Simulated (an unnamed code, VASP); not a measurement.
# Timings for CoAg: revPBE and r²SCAN

The system is a crystal of composition CoAg. A run at the r²SCAN level (2 atoms, 6×6×6 k mesh) needed 33 s in VASP, with 1 MPI rank on an AMD EPYC 7R13 (Zen 3).

Cell: 2 atoms, space group Pm-3m, edges of 3.131 Å, angles of 90°, 15.35 Å³ per atom. Single points, computed with VASP 6.6.1. Settings: plane waves to 520 eV with PAW (Ag, Co); a 6×6×6 k mesh; no spin polarisation. Hardware for each run: 1 MPI rank on an AMD EPYC 7R13 (Zen 3).

| Method | Gap (eV) | Pressure (GPa) | Wall time |
| --- | --- | --- | --- |
| revPBE-D3(BJ) | none | −15.5 | 8.5 s |
| r²SCAN | none | −13.2 | 33 s |

No ratio is drawn from the two times, because of possibly different loads on the hosts. The time of r²SCAN includes a first step with PBE, which took 7.1 s. A busy host probably lengthened the runs of revPBE-D3(BJ) and r²SCAN.

Starting cell: 2 atoms, space group Pm-3m, edges of 3.204 Å, angles of 90°, 16.44 Å³ per atom. Relaxation of cell and atoms, run with the unnamed code. Further output: populations. Settings: plane waves to 500 eV with PAW; a 6×6×6 k mesh; spin-polarised; r²SCAN. Result: relaxed volume 15.13 Å³/atom, no gap, net moment 2.06 μB.

Each step of the r²SCAN (VASP) run was launched with `mpirun -np 1 vasp_std > vasp.out`.

Each time is the wall time of a single run on a host shared with other jobs, which makes it rough. The unnamed code was a development build of December 2026. Some runs may not have reached the lowest state. The results hold for the settings shown, and need not be converged.
